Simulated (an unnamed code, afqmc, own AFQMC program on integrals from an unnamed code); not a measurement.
The cost of calculations on GeNH4

GeNH4 has 6 atoms, and is taken here as neutral and with spin multiplicity 4, which need not be its ground state. A run at the AFQMC/CISD/cc-pVTZ level (129 basis functions) finished in afqmc, on one NVIDIA H100 GPU and 2 threads of an AMD EPYC 7R13 (Zen 3), building on an earlier run.

Neighbour distances: Ge–H 1.53 Å, N–H 1.04 Å. No bond of normal length joins GeH3 and NH, which come within 1.93 Å. The geometry need not be a minimum. Single points, run with the unnamed code.

Method    Basis                       Energy (hartree)  Correlation energy (hartree)  Wall time  Hardware                                           Notes
PBE       cc-pVDZ (61 functions)      −2133.53251       –                             1.6 s      1 thread, Arm Neoverse V2                          unrestricted
revPBE    cc-pVDZ (61 functions)      −2133.75309       –                             1.6 s      1 thread, Arm Neoverse V2                          unrestricted
r²SCAN    cc-pVDZ (61 functions)      −2133.88929       –                             4.5 s      1 thread, Arm Neoverse V2                          unrestricted
HF        cc-pVDZ (61 functions)      −2131.97762       –                             0.78 s     1 thread, Arm Neoverse V2                          unrestricted
B3LYP     cc-pVDZ (61 functions)      −2133.97841       –                             2.2 s      1 thread, Arm Neoverse V2                          unrestricted
PBE0      cc-pVDZ (61 functions)      −2133.60044       –                             2.3 s      1 thread, Arm Neoverse V2                          unrestricted
ωB97M-V   cc-pVDZ (61 functions)      −2133.77239       –                             10 s       1 thread, Arm Neoverse V2                          unrestricted
B2PLYP    cc-pVDZ (61 functions)      −2133.44703       –                             2.8 s      1 thread, Arm Neoverse V2                          15 frozen orbitals; unrestricted
MP2       cc-pVDZ (61 functions)      −2132.17958       −0.20196                      0.81 s     1 thread, Arm Neoverse V2                          15 frozen orbitals; unrestricted
RPA@PBE   cc-pVDZ (61 functions)      −2132.36289       −0.41654                      2.1 s      1 thread, Arm Neoverse V2                          15 frozen orbitals; unrestricted
CCSD(T)   cc-pVDZ (61 functions)      −2132.22904       −0.25142                      1.9 s      1 thread, Arm Neoverse V2                          15 frozen orbitals; unrestricted
CCSD(T)   def2-QZVPP (266 functions)  −2132.39953       −0.32632                      7.0 s      1 × NVIDIA H100 + 1 thread, AMD EPYC 7R13 (Zen 3)  15 frozen orbitals; unrestricted
CCSDT(Q)  cc-pVDZ (61 functions)      −2132.23020       −0.25258                      49 s       1 thread, Arm Neoverse V2                          15 frozen orbitals; unrestricted
full CI   STO-3G (27 functions)       −2107.76779       –                             1.3 s      1 thread, Arm Neoverse V2                          15 frozen orbitals; restricted open-shell

No ratio to PBE/cc-pVDZ is drawn for the higher levels, because of different hardware or settings or searches for a lower state. CCSDT(Q)/cc-pVDZ lies 1.16 millihartree below CCSD(T)/cc-pVDZ.

The geometry is the same as above. Single point, computed with afqmc (an in-house AFQMC program). Settings: cc-pVTZ (129 functions); unrestricted; 13 correlated electrons; integrals made beforehand. AFQMC/CISD (phaseless, with the CISD trial state; statistical error 0.19 millihartree) result: energy −2132.37640 hartree.

Another geometry was used too. Neighbour distances: Ge–H 1.43 to 1.53 Å. No bond of normal length joins GeH4 and N, which come within 1.54 Å. The geometry need not be a minimum. Single points, computed with the unnamed code. Settings: cc-pVDZ (61 functions). Each one ran with 1 thread of an Arm Neoverse V2.

Method         Energy (hartree)  Wall time  Notes
PBE            −2133.52202       1.6 s      unrestricted
MRCISD+Q(5,5)  −2132.23233       6.0 s      frozen core; restricted open-shell

No ratio is drawn from the two times, since the runs differ in settings.

The AFQMC/CISD/cc-pVTZ run was launched with:
    afqmc ham --method phaseless --trial cisd --walkers 600 --populations 10 --least-time 60 --time-step 0.005 --steps-per-block 50 --equilibration-blocks 28 --max-blocks 4000 --target-error 0.00021 --factor-cut 1e-05 --start spin_pure --seed 7251 --release-times 0.24,0.51,0.99,1.62,2.4 --release-step 0.03 --release-every 3 --taylor-order 6

Each time is the wall time of a single run on a shared host, where other jobs can slow it. Other jobs may have used the GPU too. The unnamed code was a development build of December 2026, and later builds may differ in speed. Unless noted, its times include a search for a lower state from other starts. The results hold for the settings shown, and need not be converged.
